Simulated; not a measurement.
# Timings for OsSe3: PBE and r²SCAN

The system is a crystal of composition OsSe3. A run at the r²SCAN level (4 atoms, 12×12×4 k mesh) took 15 s, on 1 thread of an Intel Xeon 6975P-C (Granite Rapids). Every run below took under a minute.

Cell: 4 atoms, space group P-6m2, edges of 3.376, 3.376 and 8.797 Å, angles of 90°, 90° and 120°, 21.71 Å³ per atom. Single points with forces and stress, run with an electronic-structure code. Settings: a 12×12×4 k mesh; no spin polarisation. Hardware for each run: 1 thread of an Intel Xeon 6975P-C (Granite Rapids).
- PBE (plane waves to 420 eV with PAW; also bands on a path, DOS, Bader charges, populations and fields on a grid): 45 s; no gap, pressure 0.0 GPa, largest force 0.003 eV/Å
- r²SCAN (plane waves to 500 eV with PAW): 15 s; no gap, pressure −1.6 GPa, largest force 0.409 eV/Å

No cost ratio is given, since the runs differ in settings.

The r²SCAN run was launched with `dft run input.yaml --threads 1 --pin off --max-ram 2560MiB --backend cpu --events-out ev --progress --plain --runs-dir out`.

Times are wall-clock times, each measured once on a host shared with other jobs, which makes it rough. The times of the program are those of a development build of December 2026. The results hold for the settings shown, and need not be converged.
